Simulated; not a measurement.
CH5GeNO at 10 levels of theory: results, times and hardware

CH5GeNO (SMILES O=C[NH][GeH3]) has 9 atoms, and is taken here as neutral and with spin multiplicity 1. A run at the CCSD(T)/cc-pVDZ level (94 basis functions) finished in 36 s, on 1 thread of an Arm Neoverse V2. Every run below took under five minutes.

Neighbour distances include: Ge–N 1.87 Å, C–O 1.21 Å, C–N 1.35 Å, Ge–H 1.53 to 1.54 Å. Single points, computed with an electronic-structure code. Settings: cc-pVDZ (94 functions). Hardware for each run: 1 thread of an Arm Neoverse V2.

Method     Energy (hartree)  Correlation energy (hartree)  HOMO–LUMO gap (eV)  Wall time  Notes
PBE        −2247.56323       –                             5.28                8.4 s
revPBE     −2247.86705       –                             5.31                8.1 s
r²SCAN     −2247.97882       –                             5.86                17 s
HF         −2245.45194       –                             14.83               3.9 s
B3LYP      −2248.12495       –                             7.48                9.6 s
CAM-B3LYP  −2248.12437       –                             10.52               11 s
ωB97M-V    −2247.89569       –                             12.34               77 s
B2PLYP     −2247.50293       –                             –                   15 s       12 frozen orbitals
MP2        −2246.05109       −0.59914                      –                   4.8 s      12 frozen orbitals
CCSD(T)    −2246.10686       −0.65492                      –                   36 s       12 frozen orbitals

At the same numerical settings on the same kind of machine, ωB97M-V took about 9.2 times as long as PBE, B2PLYP about 1.8 times and MP2 about 0.57 times. A ratio under one can come from fewer iterations or a quieter host. No ratio to PBE is drawn for r²SCAN or CCSD(T), since the runs differ in settings. MP2 gives 91 % of the correlation energy of CCSD(T).

The CCSD(T) run was launched with:
    dft run input.yaml --threads 1 --pin off --max-ram 2610MiB --events-out events.jsonl --progress --plain --runs-dir runs

Each time is the wall time of a single run on a host shared with other jobs, which makes it rough. The program was a development build of December 2026, and later builds may differ in speed. Unless noted, its times include a search for a lower state from other starts. Results belong to these settings; their convergence is not shown here.
